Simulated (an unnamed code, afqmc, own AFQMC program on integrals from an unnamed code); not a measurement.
How long does CCSDT(Q) take for AlGeH2?

AlGeH2 has 4 atoms, and is taken here as neutral and with spin multiplicity 2. A run at the CCSDT(Q)/cc-pVDZ level (55 basis functions) finished in 20 s in the unnamed code, on 1 thread of an Arm Neoverse V1.

Neighbour distances: Al–Ge 2.35 Å, Ge–H 1.73 Å, Al–H 1.60 Å. The geometry need not be a minimum. Single points, run with the unnamed code. Hardware for each run: 1 thread of an Arm Neoverse V1.

Method    Basis                   Energy (hartree)  Correlation energy (hartree)  Wall time  Notes
BLYP      cc-pVDZ (55 functions)  −2320.60259       –                             2.0 s      unrestricted
PBE       cc-pVDZ (55 functions)  −2320.09020       –                             2.3 s      unrestricted
r²SCAN    cc-pVDZ (55 functions)  −2320.50232       –                             5.0 s      unrestricted
HF        cc-pVDZ (55 functions)  −2318.35891       –                             1.8 s      unrestricted
B3LYP     cc-pVDZ (55 functions)  −2320.61299       –                             3.0 s      unrestricted
PBE0      cc-pVDZ (55 functions)  −2320.16537       –                             2.9 s      unrestricted
ωB97M-V   cc-pVDZ (55 functions)  −2320.40238       –                             15 s       unrestricted
B2PLYP    cc-pVDZ (55 functions)  −2319.99874       –                             3.0 s      19 frozen orbitals; unrestricted
MP2       6-31G (46 functions)    −2318.30213       −0.29429                      1.2 s      no frozen orbitals; restricted open-shell
RPA@PBE   cc-pVDZ (55 functions)  −2318.61955       −0.28815                      3.5 s      19 frozen orbitals; unrestricted
CCSD(T)   cc-pVDZ (55 functions)  −2318.53438       −0.17547                      7.5 s      19 frozen orbitals; unrestricted; also forces
CCSDT(Q)  cc-pVDZ (55 functions)  −2318.53626       −0.17735                      20 s       19 frozen orbitals; unrestricted

No ratio to PBE/cc-pVDZ is drawn for the higher levels, because of different settings or searches for a lower state. CCSDT(Q)/cc-pVDZ lies 1.88 millihartree below CCSD(T)/cc-pVDZ.

The geometry is the same as above. Single point, run with afqmc (an in-house AFQMC program). Settings: cc-pVDZ (55 functions); unrestricted; 9 correlated electrons; integrals made beforehand. AFQMC/HF (phaseless, with the HF trial state; statistical error 2.21 millihartree) result: energy −2318.53837 hartree.

The CCSDT(Q)/cc-pVDZ run was launched with:
    dft run in.yaml --threads 1 --pin off --events-out ev --progress --plain --max-ram 2393MiB

Times are wall-clock times, each measured once on a host shared with other jobs, which makes it rough. The times of the unnamed code are those of a development build of December 2026. Unless noted, its times include a search for a lower state from other starts. Results belong to these settings; their convergence is not shown here.
